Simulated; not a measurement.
# Timings for Ga2Te3: PBE, MP2 and more

Ga2Te3 has 5 atoms, and is taken here as neutral and with spin multiplicity 5, which need not be its ground state. A run at the MP2/def2-TZVP level (246 basis functions) needed 18 s, on 4 threads of an AMD EPYC 7B13 (Zen 3), building on an earlier run.

Neighbour distances: Ga–Te 2.63 to 2.73 Å. Single points, run with an electronic-structure code. Settings: def2-TZVP (246 functions); unrestricted; no search from other starts; core potential; started from an earlier run. Each run used 4 threads of an AMD EPYC 7B13 (Zen 3).
- PBE-D4: 6.0 s; energy −4653.32776 hartree
- r²SCAN-D4: 13 s; energy −4654.20622 hartree
- HF: 15 s; energy −4647.63135 hartree
- PBE0-D4: 13 s; energy −4653.44519 hartree
- r²SCAN0-D4: 21 s; energy −4654.06777 hartree
- MP2 (30 frozen orbitals): 18 s; energy −4649.39597 hartree, correlation energy −1.76462 hartree

No ratio to PBE-D4 is drawn for the higher levels, because of a start from an earlier run.

The MP2 run was launched with `dft run in.yaml --threads 4 --pin off --events-out ev --progress --plain --max-ram 4787MiB`.

Each time is the wall time of a single run on a host shared with other jobs, which makes it rough. The times of the program are those of a development build of December 2026. The results hold for the settings shown, and need not be converged.
